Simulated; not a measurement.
# CH7KN2Si at 2 levels of theory: results, times and hardware

CH7KN2Si (SMILES C[Si](N)(N)[K]) has 12 atoms, and is taken here as neutral and with spin multiplicity 1. A run at the r²SCAN-D4/def2-SVP level (119 basis functions) finished in 2.8 s, on 2 threads of an Intel Xeon at 2.7 GHz. Every run below took under ten seconds.

Neighbour distances include: K–Si 3.02 Å, Si–N 1.76 to 1.77 Å, Si–C 1.91 Å, N–H 1.01 Å. Single points, run with an electronic-structure code. Each run used 2 threads of an Intel Xeon at 2.7 GHz.

| Method | Basis | Energy (hartree) | Wall time | Notes |
| --- | --- | --- | --- | --- |
| r²SCAN-D4 | def2-SVP (119 functions) | −1040.83936 | 2.8 s | no search from other starts |
| HF | STO-3G (44 functions) | −1027.68256 | 0.37 s |  |

No cost ratio is given, since the runs differ in settings.

The r²SCAN-D4/def2-SVP run was launched with `dft run input.yaml --threads 2 --pin off --max-ram 4350MiB --events-out events.jsonl --progress --plain --runs-dir runs`.

Each time is the wall time of a single run on a shared host, where other jobs can slow it. The times of the program are those of a development build of December 2026. Unless noted, its times include a search for a lower state from other starts. The results hold for the settings shown, and need not be converged.
